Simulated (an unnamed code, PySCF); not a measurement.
# The cost of calculations on C5H5FN

C5H5FN (SMILES Fc1cccc[nH+]1) has 12 atoms, and is taken here with a charge of +1 and with spin multiplicity 1. A run at the CCSD(T)/def2-SVP level (123 basis functions) finished in 21 s in the unnamed code, on 2 threads of an Intel Xeon at 2.7 GHz.

Neighbour distances include: C–F 1.30 Å, C–N 1.35 to 1.36 Å, C–C 1.38 to 1.41 Å, N–H 1.02 Å. Single points, run with the unnamed code. Each run used 2 threads of an Intel Xeon at 2.7 GHz.

| Method | Basis | Energy (hartree) | Correlation energy (hartree) | Wall time | Notes |
| --- | --- | --- | --- | --- | --- |
| MP2 | def2-TZVPP (287 functions) | −347.25295 | −1.20736 | 11 s | 7 frozen orbitals |
| CCSD(T) | def2-SVP (123 functions) | −346.69906 | −1.05249 | 21 s | 7 frozen orbitals |

No ratio is drawn from the two times, since the runs differ in settings.

Another geometry was used too. Neighbour distances include: C–F 1.29 Å, C–N 1.34 to 1.35 Å, C–C 1.38 to 1.40 Å, N–H 1.02 Å. TDDFT calculation with polarisability, run with PySCF 2.14.0 (with in-house routines). Settings: def2-SVPD (183 functions); density fitting; B3LYP (6 singlets). Result: lowest singlet excitation 5.31 eV, HOMO–LUMO gap 5.73 eV.

Another geometry was used too. Neighbour distances include: C–F 1.31 Å, C–N 1.34 Å, C–C 1.38 to 1.40 Å, N–H 1.02 Å. Single point, run with the unnamed code. Settings: def2-SVP (123 functions); no search from other starts. r²SCAN-D4 took 2.2 s on 2 threads of an Intel Xeon at 2.7 GHz. Result: energy −347.44103 hartree.

The CCSD(T)/def2-SVP run was launched with `dft run input.yaml --threads 2 --pin off --max-ram 4350MiB --events-out events.jsonl --progress --plain --runs-dir runs`.

Each time is the wall time of a single run on a host shared with other jobs, which makes it rough. The times of the unnamed code are those of a development build of December 2026. Unless noted, its times include a search for a lower state from other starts. Results belong to these settings; their convergence is not shown here.
